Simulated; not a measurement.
Si15N16O8 at 2 levels of theory: results, times and hardware

The system is a supercell of composition Si15N16O8 with a charge of −1 per cell. A run at the PBE0 level (39 atoms, 1×1×1 shifted k mesh) needed 2.7 min, on 8 threads of an Arm Neoverse V1, building on an earlier run. Every run below took under five minutes.

Cell: 39 atoms, edges of 7.355, 10.161 and 10.489 Å, angles of 41.7°, 66.8° and 71.5°, 12.28 Å³ per atom. Single points with forces, run with an electronic-structure code. Settings: plane waves to 420 eV with PAW (an earlier set); a 1×1×1 shifted k mesh; spin-polarised; total moment held. Hardware for each run: 8 threads of an Arm Neoverse V1.

Method  Gap (eV)  Largest force (eV/Å)  Net moment (μB)  Wall time  Notes
PBEsol  0.11      2.147                 3.00             7.2 s
PBE0    1.96      2.145                 3.00             2.7 min    started from an earlier run

No ratio is drawn from the two times, since the runs differ in settings. From PBEsol to PBE0 the gap goes from 0.11 to 1.96 eV. At one k point in this cell, the results of PBE0 may be off. The forces show that the atoms are well away from equilibrium.

The PBE0 run was launched with:
    dft run input.yaml --threads 8 --pin off --max-ram 18841MiB --backend cpu --events-out ev --progress --plain --runs-dir out

Each time is the wall time of a single run on a host shared with other jobs, which makes it rough. The times of the program are those of a development build of December 2026. With spin, its times can include a search for a lower state. Gaps lie between the cell's highest filled and lowest empty level on the k mesh. The 1×1×1 mesh is coarse, and a denser one would cost more. Results belong to these settings; their convergence is not shown here.
